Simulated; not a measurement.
# How long does r²SCAN take for Ca2RuO3?

The system is a crystal of composition Ca2RuO3. A run at the r²SCAN level (6 atoms, 12×12×4 k mesh) finished in 41 s, on 1 thread of an Intel Xeon at 2.5 GHz (Skylake/Cascade Lake).

Cell: 6 atoms, space group P-3m1, edges of 3.376, 3.376 and 7.478 Å, angles of 90°, 90° and 120°, 12.30 Å³ per atom. Single points with forces and stress, computed with an electronic-structure code. Settings: a 12×12×4 k mesh; no spin polarisation. Each one ran with 1 thread of an Intel Xeon at 2.5 GHz (Skylake/Cascade Lake).

| Method | Basis | Gap (eV) | Pressure (GPa) | Largest force (eV/Å) | Wall time | Notes |
| --- | --- | --- | --- | --- | --- | --- |
| PBE | PAW, 420 eV | 1.51 | 0.0 | 0.002 | 2.5 min | also bands on a path, DOS, Bader charges, populations and fields on a grid |
| r²SCAN | PAW, 500 eV | 2.01 | −3.1 | 0.173 | 41 s |  |

No cost ratio is given, since the runs differ in settings.

The r²SCAN run was launched with `dft run input.yaml --threads 1 --pin off --max-ram 2560MiB --backend cpu --events-out ev --progress --plain --runs-dir out`.

Each time is the wall time of a single run on a shared host, where other jobs can slow it. The program was a development build of December 2026, and later builds may differ in speed. Gaps are read on the k mesh, which can miss the band edges. The results hold for the settings shown, and need not be converged.
